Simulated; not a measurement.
# The cost of calculations on C3H4Cl

C3H4Cl (SMILES Cl[C-]1CC1) has 8 atoms, and is taken here with a charge of −1 and with spin multiplicity 1. A run at the r²SCAN-D4/def2-SVPD level (119 basis functions) finished in 3.0 s, on 2 threads of an Intel Xeon at 2.5 GHz (Skylake/Cascade Lake).

Neighbour distances: C–Cl 1.89 Å, C–C 1.50 to 1.52 Å, C–H 1.09 Å. Single points, computed with an electronic-structure code. Each run used 2 threads of an Intel Xeon at 2.5 GHz (Skylake/Cascade Lake).
- r²SCAN-D4 (def2-SVPD, 119 functions; no search from other starts): 3.0 s; energy −576.53672 hartree
- HF (STO-3G, 28 functions): 0.37 s; energy −568.89907 hartree

No ratio is drawn from the two times, since the runs differ in settings.

The r²SCAN-D4/def2-SVPD run was launched with `dft run input.yaml --threads 2 --pin off --max-ram 4350MiB --events-out events.jsonl --progress --plain --runs-dir runs`.

Times are wall-clock times, each measured once on a host shared with other jobs, which makes it rough. The times of the program are those of a development build of December 2026. Unless noted, its times include a search for a lower state from other starts. The results hold for the settings shown, and need not be converged.
